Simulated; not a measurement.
# Timings for Ti4Ta: PBE and r²SCAN

The system is a crystal of composition Ti4Ta. A run at the r²SCAN level (5 atoms, 12×12×12 k mesh) took 1.7 min, on 1 thread of an Intel Xeon at 2.7 GHz.

Cell: 5 atoms, space group Fmmm, edges of 11.803, 11.689 and 2.829 Å, angles of 85.4°, 80.8° and 13.8°, 17.46 Å³ per atom. Single points with forces and stress, computed with an electronic-structure code. Settings: a 12×12×12 k mesh; no spin polarisation. Hardware for each run: 1 thread of an Intel Xeon at 2.7 GHz.

| Method | Basis | Gap (eV) | Pressure (GPa) | Largest force (eV/Å) | Wall time | Notes |
| --- | --- | --- | --- | --- | --- | --- |
| PBE | PAW, 420 eV | none | 0.0 | 0.004 | 2.9 min | also bands on a path, DOS, Bader charges, populations and fields on a grid |
| r²SCAN | PAW, 500 eV | none | −0.7 | 0.050 | 1.7 min |  |

No ratio is drawn from the two times, since the runs differ in settings.

The r²SCAN run was launched with `dft run input.yaml --threads 1 --pin off --max-ram 2560MiB --backend cpu --events-out ev --progress --plain --runs-dir out`.

Each time is the wall time of a single run on a shared host, where other jobs can slow it. The program was a development build of December 2026, and later builds may differ in speed. Results belong to these settings; their convergence is not shown here.
